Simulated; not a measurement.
# How long does CCSD(T) take for CH2InNS?

CH2InNS has 6 atoms, and is taken here as neutral and with spin multiplicity 1. A run at the CCSD(T)/def2-TZVPP level (182 basis functions) needed 41 s, on 4 threads of an Arm Neoverse V2, building on an earlier run.

Neighbour distances: In–N 2.07 Å, C–S 1.59 Å, C–N 1.20 Å, In–H 1.70 Å. Single points, run with an electronic-structure code. Settings: core potential. Each one ran with 4 threads of an Arm Neoverse V2.

| Method | Basis | Energy (hartree) | Correlation energy (hartree) | HOMO–LUMO gap (eV) | Dipole (D) | Wall time | Notes |
| --- | --- | --- | --- | --- | --- | --- | --- |
| PBE-D4 | def2-TZVP (161 functions) | −682.15921 | – | 2.62 | 4.55 | 1.4 s | no search from other starts; started from an earlier run; also forces |
| revPBE-D4 | def2-TZVP (161 functions) | −682.40390 | – | 2.66 | – | 1.1 s | no search from other starts; started from an earlier run |
| r²SCAN-D4 | def2-TZVP (161 functions) | −682.42717 | – | 3.11 | – | 2.5 s | no search from other starts; started from an earlier run |
| HF | def2-TZVP (161 functions) | −680.27008 | – | 9.23 | – | 0.85 s | no search from other starts; started from an earlier run |
| HSE06-D4 | def2-TZVP (161 functions) | −682.17071 | – | 3.62 | – | 1.9 s | no search from other starts; started from an earlier run |
| PBE0-D4 | def2-TZVP (161 functions) | −682.18413 | – | 4.37 | – | 1.6 s | no search from other starts; started from an earlier run |
| ωB97M-V | def2-TZVP (161 functions) | −682.32536 | – | 7.89 | – | 4.9 s | no search from other starts; started from an earlier run |
| B2PLYP | def2-mTZVP (102 functions) | −681.91913 | – | – | – | 4.0 s | 11 frozen orbitals |
| MP2 | def2-TZVP (161 functions) | −681.05987 | −0.78977 | – | – | 1.4 s | 11 frozen orbitals; no search from other starts; started from an earlier run |
| RPA@PBE | def2-TZVP (161 functions) | −681.42074 | −1.21263 | – | – | 2.8 s | 11 frozen orbitals; no search from other starts; started from an earlier run |
| CCSD(T) | def2-TZVPP (182 functions) | −681.11997 | −0.84960 | – | – | 41 s | 11 frozen orbitals; no search from other starts; started from an earlier run |

No ratio to PBE-D4/def2-TZVP is drawn for the higher levels, since the runs differ in settings.

The CCSD(T)/def2-TZVPP run was launched with `dft run in.yaml --threads 4 --pin off --events-out ev --progress --plain --max-ram 3916MiB`.

Each time is the wall time of a single run on a shared host, where other jobs can slow it. The times of the program are those of a development build of December 2026. Unless noted, its times include a search for a lower state from other starts. The results hold for the settings shown, and need not be converged.
